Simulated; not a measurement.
# Timings for CHSSi2: r²SCAN, CCSD(T) and more

CHSSi2 has 5 atoms, and is taken here with a charge of +1 and with spin multiplicity 1. A run at the CCSD(T)/def2-TZVP level (148 basis functions) finished in 29 s, on 1 thread of an Intel Xeon 6975P-C (Granite Rapids). Every run below took under a minute.

Neighbour distances: Si–S 2.27 Å, C–S 1.98 Å, Si–C 1.88 Å, C–H 1.10 Å. Single points, run with an electronic-structure code. Each run used 1 thread of an Intel Xeon 6975P-C (Granite Rapids).

| Method | Basis | Energy (hartree) | Correlation energy (hartree) | HOMO–LUMO gap (eV) | Wall time | Notes |
| --- | --- | --- | --- | --- | --- | --- |
| PBE0 | def2-TZVPD (178 functions) | −1015.18201 | – | 4.80 | 7.2 s | also forces |
| CCSD(T) | def2-TZVP (148 functions) | −1014.15002 | −0.56439 | – | 29 s | 16 frozen orbitals |

No ratio is drawn from the two times, since the runs differ in settings.

Another geometry was used too. Neighbour distances: Si–S 2.31 Å, C–S 1.91 Å, Si–C 1.91 Å, C–H 1.09 Å. Single point, computed with an electronic-structure code. Settings: def2-SVP (73 functions); no search from other starts. r²SCAN-D4 took 1.7 s on 1 thread of an Intel Xeon 6975P-C (Granite Rapids). Result: energy −1015.11353 hartree.

The CCSD(T)/def2-TZVP run was launched with `dft run input.yaml --threads 1 --pin off --max-ram 2610MiB --events-out events.jsonl --progress --plain --runs-dir runs`.

Times are wall-clock times, each measured once on a shared host, where other jobs can slow it. The times of the program are those of a development build of December 2026. Unless noted, its times include a search for a lower state from other starts. The results hold for the settings shown, and need not be converged.
